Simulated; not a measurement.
# Timings for C2H6AlF: LDA, CCSD(T) and more

C2H6AlF (SMILES [CH3][AlH][CH2]F) has 10 atoms, and is taken here as neutral and with spin multiplicity 1. A run at the CCSD(T)/def2-TZVPP level (219 basis functions) finished in 1.7 min, on 2 threads of an Arm Neoverse V2. Every run below took under five minutes.

Neighbour distances: Al–C 1.95 to 1.98 Å, C–F 1.40 Å, Al–H 1.59 Å, C–H 1.09 to 1.10 Å. Single points, run with an electronic-structure code. Hardware for each run: 2 threads of an Arm Neoverse V2.

| Method | Basis | Energy (hartree) | Correlation energy (hartree) | HOMO–LUMO gap (eV) | Dipole (D) | Wall time | Notes |
| --- | --- | --- | --- | --- | --- | --- | --- |
| LDA | def2-TZVPP (219 functions) | −419.69522 | – | 4.16 | – | 1.4 s |  |
| BLYP-D4 | def2-TZVPP (219 functions) | −422.11852 | – | 4.26 | – | 2.5 s |  |
| B97M-V | def2-TZVPP (219 functions) | −422.06687 | – | 4.80 | – | 12 s |  |
| r²SCAN-D4 | def2-TZVPP (219 functions) | −422.03719 | – | 4.90 | 2.28 | 6.5 s | also forces |
| HSE06-D4 | def2-TZVPP (219 functions) | −421.83417 | – | 5.69 | – | 3.7 s |  |
| PBE0-D4 | def2-TZVPP (219 functions) | −421.84977 | – | 6.46 | – | 3.3 s |  |
| r²SCAN0-D4 | def2-TZVPP (219 functions) | −422.01254 | – | 6.86 | – | 6.0 s |  |
| B2PLYP | def2-TZVPP (219 functions) | −421.90909 | – | – | – | 6.0 s | 8 frozen orbitals |
| MP2 | def2-QZVPP (421 functions) | −421.39723 | −0.73404 | – | – | 20 s | 8 frozen orbitals |
| RPA@PBE | def2-TZVPP (219 functions) | −421.73985 | −1.13768 | – | – | 6.5 s | 8 frozen orbitals |
| CCSD(T) | def2-TZVPP (219 functions) | −421.39167 | −0.74403 | – | – | 1.7 min | 8 frozen orbitals |

With matching settings and hardware, B2PLYP/def2-TZVPP took about 4.1 times as long as LDA/def2-TZVPP, RPA@PBE/def2-TZVPP about 4.5 times and CCSD(T)/def2-TZVPP about 69 times. No ratio to LDA/def2-TZVPP is drawn for r²SCAN-D4/def2-TZVPP or MP2/def2-QZVPP, since the runs differ in settings.

The CCSD(T)/def2-TZVPP run was launched with `dft run in.yaml --threads 2 --pin off --events-out ev --progress --plain --max-ram 4352MiB`.

Each time is the wall time of a single run on a host shared with other jobs, which makes it rough. The times of the program are those of a development build of December 2026. Unless noted, its times include a search for a lower state from other starts. The results hold for the settings shown, and need not be converged.
